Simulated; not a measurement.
What PBE and PBE0 cost for C2H11B5

C2H11B5 has 18 atoms, and is taken here as neutral and with spin multiplicity 3, which need not be its ground state. A run at the PBE0-D4/def2-TZVP level (283 basis functions) took 21 s, on 4 threads of an Arm Neoverse V2. Every run below took under a minute.

Neighbour distances: B–C 1.52 to 1.73 Å, B–B 1.76 to 1.84 Å, C–H 1.10 to 1.11 Å, B–H 1.21 to 1.38 Å. Single points, run with an electronic-structure code. Settings: def2-TZVP (283 functions); unrestricted; no search from other starts. Hardware for each run: 4 threads of an Arm Neoverse V2.

Method     Energy (hartree)  Wall time  Notes
PBE-D4     −206.66558        9.0 s      started from an earlier run
r²SCAN-D4  −206.85200        14 s       started from an earlier run
PBE0-D4    −206.71372        21 s

No ratio to PBE-D4 is drawn for r²SCAN-D4 or PBE0-D4, because of different settings or a start from an earlier run.

The PBE0-D4 run was launched with:
    dft run in.yaml --threads 4 --pin off --events-out ev --progress --plain --max-ram 4787MiB

Each time is the wall time of a single run on a host shared with other jobs, which makes it rough. The program was a development build of December 2026, and later builds may differ in speed. The results hold for the settings shown, and need not be converged.
